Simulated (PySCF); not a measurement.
# C4H7NO: results and run times by method

C4H7NO (SMILES COC(C)C#N) has 13 atoms, and is taken here as neutral and with spin multiplicity 1. An NMR calculation at the HSE06/pcSseg-1 level (137 basis functions) took 23 s in PySCF, on 1 thread of an Arm Neoverse V1.

Neighbour distances: C–O 1.41 Å, C–N 1.14 Å, C–C 1.46 to 1.53 Å, C–H 1.09 to 1.11 Å. NMR calculations with field gradients, run with PySCF 2.14.0 (with in-house routines). Settings: pcSseg-1 (137 functions); density fitting. Hardware for each run: 1 thread of an Arm Neoverse V1.

| Method | Mean C shielding (ppm) | Mean H shielding (ppm) | HOMO–LUMO gap (eV) | Wall time |
| --- | --- | --- | --- | --- |
| HSE06 | 117.8 | 28.91 | 7.91 | 23 s |
| PBE0 | 118.6 | 28.91 | 8.71 | 12 s |

No ratio is drawn from the two times, since the runs differ in settings.

Each time is the wall time of a single run on a host shared with other jobs, which makes it rough. Results belong to these settings; their convergence is not shown here.
